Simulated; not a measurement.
# The cost of calculations on Zn9Ga16O32

The system is a supercell of composition Zn9Ga16O32. A run at the r²SCAN level (57 atoms, 1×1×1 shifted k mesh) finished in 6.1 s, on one NVIDIA H100 GPU and 4 threads of an AMD EPYC 7R13 (Zen 3).

Cell: 57 atoms, edges of 8.340 Å, angles of 90°, 10.18 Å³ per atom. Single point with forces, populations and analysis of states, computed with an electronic-structure code. Settings: plane waves to 500 eV with PAW; a 1×1×1 shifted k mesh; no spin polarisation; symmetry off. r²SCAN took 6.1 s on one NVIDIA H100 GPU and 4 threads of an AMD EPYC 7R13 (Zen 3). Result: gap 1.52 eV, largest force 0.164 eV/Å.

Starting cell: 57 atoms, edges of 8.340 Å, angles of 90°, 10.18 Å³ per atom. Its atoms' positions may differ from those above. Relaxation of the atoms, computed with an electronic-structure code. Further output: populations and fields on a grid. Settings: plane waves to 420 eV with PAW; a 1×1×1 shifted k mesh; no spin polarisation; symmetry off. PBEsol took 15 s on one NVIDIA H100 GPU and 4 threads of an AMD EPYC 7R13 (Zen 3). Result: gap 1.48 eV.

The r²SCAN run was launched with `dft run in.yaml --threads 4 --pin off --max-ram 61750MiB --runs-dir r --events-out ev --progress --plain --backend cuda --devices 0, --max-vram 37GiB`.

Each time is the wall time of a single run on a host shared with other jobs, which makes it rough. Other jobs may have used the GPU too. The program was a development build of December 2026, and later builds may differ in speed. Gaps lie between the cell's highest filled and lowest empty level on the k mesh. The 1×1×1 mesh is coarse, and a denser one would cost more. The results hold for the settings shown, and need not be converged.
